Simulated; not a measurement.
# How long does CCSD(T) take for SiH2S2?

SiH2S2 (SMILES S=[SiH]S) has 5 atoms, and is taken here as neutral and with spin multiplicity 1. A run at the CCSD(T)/def2-TZVPP level (154 basis functions) needed 12 s, on 2 threads of an Arm Neoverse V2. Every run below took under a minute.

Neighbour distances: Si–S 1.94 to 2.10 Å, S–H 1.35 Å, Si–H 1.48 Å. Single points, run with an electronic-structure code. Settings: def2-TZVPP (154 functions). Each one ran with 2 threads of an Arm Neoverse V2.

| Method | Energy (hartree) | Correlation energy (hartree) | HOMO–LUMO gap (eV) | Wall time | Notes |
| --- | --- | --- | --- | --- | --- |
| PBE-D4 | −1086.67685 | – | – | 1.3 s |  |
| r²SCAN-D4 | −1087.08318 | – | – | 3.2 s |  |
| B3LYP-D4 | −1087.22423 | – | – | 1.8 s |  |
| PBE0-D4 | −1086.76532 | – | 5.19 | 1.9 s |  |
| ωB97M-V | −1087.09554 | – | – | 6.5 s |  |
| CCSD(T) | −1085.76563 | −0.52411 | – | 12 s | 15 frozen orbitals |

At the same numerical settings on the same kind of machine, r²SCAN-D4 took about 2.4 times as long as PBE-D4, ωB97M-V about 5.0 times and CCSD(T) about 9.2 times.

The CCSD(T) run was launched with `dft run in.yaml --threads 2 --pin off --events-out ev --progress --plain --max-ram 4352MiB`.

Times are wall-clock times, each measured once on a shared host, where other jobs can slow it. The program was a development build of December 2026, and later builds may differ in speed. Unless noted, its times include a search for a lower state from other starts. Results belong to these settings; their convergence is not shown here.
